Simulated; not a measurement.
# How long does MP2 take for Zr2Se4?

Zr2Se4 has 6 atoms, and is taken here as neutral and with spin multiplicity 3, which need not be its ground state. A run at the MP2/def2-TZVP level (272 basis functions) took 52 s, on 4 threads of an Arm Neoverse V2, building on an earlier run. Every run below took under five minutes.

Neighbour distances: Zr–Zr 2.84 Å, Zr–Se 2.47 to 2.66 Å. Single points, run with an electronic-structure code. Settings: def2-TZVP (272 functions); unrestricted; no search from other starts; core potential; started from an earlier run. Each run used 4 threads of an Arm Neoverse V2.

| Method | Energy (hartree) | Correlation energy (hartree) | Wall time | Notes |
| --- | --- | --- | --- | --- |
| BLYP-D4 | −9700.72808 | – | 63 s |  |
| PBE-D4 | −9699.22303 | – | 48 s |  |
| r²SCAN-D4 | −9700.62270 | – | 2.2 min |  |
| PBE0-D4 | −9699.45818 | – | 1.7 min |  |
| MP2 | −9694.37978 | −1.65789 | 52 s | 36 frozen orbitals |

No ratio to PBE-D4 is drawn for r²SCAN-D4, PBE0-D4 or MP2, because of a start from an earlier run.

The MP2 run was launched with `dft run in.yaml --threads 4 --pin off --events-out ev --progress --plain --max-ram 8704MiB`.

Times are wall-clock times, each measured once on a shared host, where other jobs can slow it. The times of the program are those of a development build of December 2026. The results hold for the settings shown, and need not be converged.
